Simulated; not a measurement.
SiO2: results and run times by method

The system is a periodic cell of composition SiO2. A run at the PBE0 level (72 atoms, 1×1×1 shifted k mesh) needed 18 s, on one NVIDIA GB300 GPU and 8 threads of an Arm Neoverse V2. Every run below took under a minute.

Cell: 72 atoms, space group P1, edges of 9.902, 9.902 and 10.886 Å, angles of 90°, 90° and 120°, 12.84 Å³ per atom. Single points with forces, populations and analysis of states, run with an electronic-structure code. Settings: plane waves to 420 eV with PAW; a 1×1×1 shifted k mesh; no spin polarisation; symmetry off. Each one ran with one NVIDIA GB300 GPU and 8 threads of an Arm Neoverse V2.

Method  Gap (eV)  Largest force (eV/Å)  Wall time  Notes
PBEsol  4.43      27.347                3.6 s      also stress
PBE0    7.06      27.444                18 s

No ratio is drawn from the two times, since the runs differ in settings. From PBEsol to PBE0 the gap goes from 4.43 to 7.06 eV. The forces show that the atoms are well away from equilibrium.

Times are wall-clock times, each measured once on a host shared with other jobs, which makes it rough. Other jobs may have used the GPU too. The times of the program are those of a development build of December 2026. Gaps are read on the k mesh, which can miss the band edges. The 1×1×1 mesh is coarse, and a denser one would cost more. Results belong to these settings; their convergence is not shown here.
